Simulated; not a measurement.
# What PBE and PBE0 cost for ZnH2OCl

ZnH2OCl has 5 atoms, and is taken here as neutral and with spin multiplicity 2. A geometry optimisation at the PBE0-D4/def2-SVP level (73 basis functions) finished in 2.6 min, on 2 threads of an Intel Xeon Platinum 8259CL (Cascade Lake).

Neighbour distances at the start: Zn–O 1.82 Å, Cl–H 1.33 Å, O–H 0.97 Å. No bond of normal length joins ZnHO and HCl, which come within 3.44 Å. Geometry optimisation, run with an electronic-structure code. Settings: def2-SVP (73 functions); unrestricted. PBE0-D4 took 2.6 min on 2 threads of an Intel Xeon Platinum 8259CL (Cascade Lake). Result: energy −2315.11093 hartree, dipole 3.82 D.

Neighbour distances at the start: Zn–O 1.84 Å, Cl–H 1.34 Å, O–H 0.98 Å. No bond of normal length joins ZnHO and HCl, which come within 3.44 Å. Geometry optimisation, run with an electronic-structure code. Settings: def2-SVP (73 functions); unrestricted. PBE took 5.8 s on 2 threads of an Intel Xeon 6975P-C (Granite Rapids). Result: energy −2314.97663 hartree, dipole 3.07 D.

The PBE0-D4 run was launched with `dft run input.yaml --threads 2 --pin off --max-ram 3072MiB --backend cpu --events-out ev --progress --plain --runs-dir out`.

Each time is the wall time of a single run on a shared host, where other jobs can slow it. The program was a development build of December 2026, and later builds may differ in speed. Unless noted, its times include a search for a lower state from other starts. The results hold for the settings shown, and need not be converged.
